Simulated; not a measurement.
# Timings for CH2AlGe: HF and r²SCAN

CH2AlGe (SMILES [AlH][CH]=[Ge]) has 5 atoms, and is taken here as neutral and with spin multiplicity 2. A run at the r²SCAN-D4/def2-SVP level (74 basis functions) finished in 5.4 s, on 1 thread of an Arm Neoverse V2.

Neighbour distances: Ge–C 1.81 Å, Al–C 1.96 Å, Al–H 1.61 Å, C–H 1.09 Å. Single points, computed with an electronic-structure code. Settings: unrestricted. Hardware for each run: 1 thread of an Arm Neoverse V2.
- r²SCAN-D4 (def2-SVP, 74 functions; no search from other starts): 5.4 s; energy −2358.22127 hartree
- HF (STO-3G, 34 functions): 1.7 s; energy −2329.17347 hartree

No ratio is drawn from the two times, since the runs differ in settings. ⟨S²⟩ of the unrestricted determinant reaches 1.38, against 0.75 for a pure spin state.

The r²SCAN-D4/def2-SVP run was launched with `dft run input.yaml --threads 1 --pin off --max-ram 2610MiB --events-out events.jsonl --progress --plain --runs-dir runs`.

Each time is the wall time of a single run on a host shared with other jobs, which makes it rough. The program was a development build of December 2026, and later builds may differ in speed. Unless noted, its times include a search for a lower state from other starts. The results hold for the settings shown, and need not be converged.
